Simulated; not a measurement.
How long does r²SCAN take for Ti10O10?

The system is a slab of composition Ti10O10. A run at the r²SCAN level (20 atoms, 9×8×1 k mesh) needed 92 s, on 2 threads of an AMD EPYC 9R45 (Zen 5). Every run below took under five minutes.

Cell: 20 atoms, edges of 4.166, 5.107 and 25.309 Å, angles of 90°, 90° and 114.1°. Single points with forces and stress, run with an electronic-structure code. Settings: a 9×8×1 k mesh; no spin polarisation. Hardware for each run: 2 threads of an AMD EPYC 9R45 (Zen 5).

Method  Basis        Gap (eV)  Largest force (eV/Å)  Wall time
PBE     PAW, 420 eV  none      4.163                 54 s
r²SCAN  PAW, 500 eV  none      4.321                 92 s

No ratio is drawn from the two times, since the runs differ in settings. The forces show that the atoms are well away from equilibrium.

The r²SCAN run was launched with:
    dft run input.yaml --threads 2 --pin off --max-ram 5120MiB --backend cpu --events-out ev --progress --plain --runs-dir out

Times are wall-clock times, each measured once on a host shared with other jobs, which makes it rough. The times of the program are those of a development build of December 2026. The results hold for the settings shown, and need not be converged.
